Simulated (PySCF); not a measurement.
# Timings for C2H4ClFK: ωB97X and PBE0

C2H4ClFK has 9 atoms, and is taken here with a charge of +1 and with spin multiplicity 1. An NMR calculation at the PBE0/pcSseg-1 level (133 basis functions) took 8.4 s in PySCF, on 1 thread of an Arm Neoverse V1. Every run below took under a minute.

Neighbour distances include: K–Cl 3.07 Å, C–Cl 1.81 Å, C–F 1.36 Å, C–C 1.52 Å. NMR calculation, computed with PySCF 2.14.0 (with in-house routines). Settings: pcSseg-1 (133 functions); density fitting. PBE0 took 8.4 s on 1 thread of an Arm Neoverse V1. Result: mean C shielding 118.5 ppm, mean H shielding 26.96 ppm, HOMO–LUMO gap 7.73 eV.

The geometry is the same as above. Single point with fields on a grid, computed with PySCF 2.14.0 (with in-house routines). Settings: def2-TZVP (187 functions); density fitting. ωB97X-D3(BJ) took 12 s on 1 thread of an Arm Neoverse V1. Result: energy −1238.56559 hartree, HOMO–LUMO gap 11.54 eV.

Times are wall-clock times, each measured once on a shared host, where other jobs can slow it. Results belong to these settings; their convergence is not shown here.
